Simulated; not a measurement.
What HF and r²SCAN cost for C4H9ClSi

C4H9ClSi (SMILES C=CC[SiH2]CCl) has 15 atoms, and is taken here as neutral and with spin multiplicity 1. A run at the r²SCAN-D4/def2-SVP level (137 basis functions) finished in 6.0 s, on 2 threads of an AMD EPYC (Zen 3). Every run below took under ten seconds.

Neighbour distances include: C–Cl 1.78 Å, Si–C 1.91 Å, C–C 1.32 to 1.49 Å, Si–H 1.46 to 1.47 Å. Single points, computed with an electronic-structure code. Each one ran with 2 threads of an AMD EPYC (Zen 3).

Method     Basis                     Energy (hartree)  HOMO–LUMO gap (eV)  Wall time  Notes
r²SCAN-D4  def2-SVP (137 functions)  −907.00724        5.75                6.0 s      no search from other starts
HF         STO-3G (47 functions)     −895.03233        –                   0.85 s

No cost ratio is given, since the runs differ in settings.

The r²SCAN-D4/def2-SVP run was launched with:
    dft run input.yaml --threads 2 --pin off --max-ram 5220MiB --events-out events.jsonl --progress --plain --runs-dir runs

Each time is the wall time of a single run on a host shared with other jobs, which makes it rough. The program was a development build of December 2026, and later builds may differ in speed. Unless noted, its times include a search for a lower state from other starts. Results belong to these settings; their convergence is not shown here.
